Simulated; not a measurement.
# C3HB: results and run times by method

C3HB (SMILES B=C=C=[C]) has 5 atoms, and is taken here as neutral and with spin multiplicity 3, which need not be its ground state. A run at the CCSD(T)/def2-TZVPP level (138 basis functions) needed 39 s, on 2 threads of an Intel Xeon at 2.5 GHz (Skylake/Cascade Lake). Every run below took under a minute.

Neighbour distances: C–C 1.28 to 1.30 Å, B–C 1.37 Å, B–H 1.17 Å. Single points, run with an electronic-structure code. Settings: unrestricted. Each one ran with 2 threads of an Intel Xeon at 2.5 GHz (Skylake/Cascade Lake).
- PBE0 (def2-TZVPD, 157 functions; also forces): 6.9 s; energy −139.39014 hartree, dipole 4.57 D
- CCSD(T) (def2-TZVPP, 138 functions; 4 frozen orbitals): 39 s; energy −139.23482 hartree, correlation energy −0.52587 hartree

No cost ratio is given, since the runs differ in settings. ⟨S²⟩ of the unrestricted determinant reaches 2.18, against 2.00 for a pure spin state.

Another geometry was used too. Neighbour distances: C–C 1.29 to 1.30 Å, B–C 1.38 Å, B–H 1.14 Å. Single point, computed with an electronic-structure code. Settings: def2-SVP (61 functions); unrestricted; no search from other starts. r²SCAN-D4 took 3.0 s on 2 threads of an Intel Xeon at 2.5 GHz (Skylake/Cascade Lake). Result: energy −139.32930 hartree.

The CCSD(T)/def2-TZVPP run was launched with `dft run input.yaml --threads 2 --pin off --max-ram 4350MiB --events-out events.jsonl --progress --plain --runs-dir runs`.

Each time is the wall time of a single run on a shared host, where other jobs can slow it. The program was a development build of December 2026, and later builds may differ in speed. Unless noted, its times include a search for a lower state from other starts. Results belong to these settings; their convergence is not shown here.
